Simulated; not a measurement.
# CH2OSSi at 6 levels of theory: results, times and hardware

CH2OSSi has 6 atoms, and is taken here as neutral and with spin multiplicity 1. A run at the CCSD(T)/def2-TZVPP level (174 basis functions) needed 29 s, on 2 threads of an Arm Neoverse V2. Every run below took under a minute.

Neighbour distances include: Si–S 2.17 Å, Si–O 2.16 Å, C–S 1.68 Å, Si–C 1.94 Å. Single points, computed with an electronic-structure code. Settings: def2-TZVPP (174 functions). Hardware for each run: 2 threads of an Arm Neoverse V2.

| Method | Energy (hartree) | Correlation energy (hartree) | HOMO–LUMO gap (eV) | Wall time | Notes |
| --- | --- | --- | --- | --- | --- |
| PBE-D4 | −801.74471 | – | – | 1.6 s |  |
| r²SCAN-D4 | −802.06372 | – | – | 3.3 s |  |
| B3LYP-D4 | −802.22191 | – | – | 2.4 s |  |
| PBE0-D4 | −801.79342 | – | 3.35 | 2.4 s |  |
| ωB97M-V | −802.10800 | – | – | 8.0 s |  |
| CCSD(T) | −801.04701 | −0.74021 | – | 29 s | 12 frozen orbitals |

On like hardware and at like settings, r²SCAN-D4 took about 2.0 times as long as PBE-D4, ωB97M-V about 5.0 times and CCSD(T) about 18 times.

The CCSD(T) run was launched with `dft run in.yaml --threads 2 --pin off --events-out ev --progress --plain --max-ram 4352MiB`.

Times are wall-clock times, each measured once on a shared host, where other jobs can slow it. The program was a development build of December 2026, and later builds may differ in speed. Unless noted, its times include a search for a lower state from other starts. The results hold for the settings shown, and need not be converged.
